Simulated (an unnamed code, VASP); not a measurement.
# What PBE and r²SCAN cost for RbIr3

The system is a crystal of composition RbIr3. A run at the r²SCAN level (4 atoms, 8×8×8 k mesh) finished in 7.5 min in VASP, with 1 MPI rank on an AMD EPYC (Zen 3).

Starting cell: 4 atoms, space group Pm-3m, edges of 4.458 Å, angles of 90°, 22.15 Å³ per atom. Relaxation of cell and atoms, run with the unnamed code. Settings: plane waves to 420 eV with PAW; a 4×4×4 k mesh; no spin polarisation; PBE. Result: relaxed volume 17.92 Å³/atom, no gap.

Another cell: 4 atoms, space group Pm-3m, edges of 4.369 Å, angles of 90°, 20.85 Å³ per atom. Single point, computed with VASP 6.6.1. Settings: plane waves to 550 eV with PAW (Ir, Rb_sv); an 8×8×8 k mesh; no spin polarisation. r²SCAN took 7.5 min with 1 MPI rank on an AMD EPYC (Zen 3). Result: no gap, pressure −15.4 GPa.

The time of r²SCAN includes a first step with PBE, which took 98 s.

Each step of the r²SCAN run was launched with `mpirun -np 1 vasp_std > vasp.out`.

Times are wall-clock times, each measured once on a shared host, where other jobs can slow it. The results hold for the settings shown, and need not be converged.
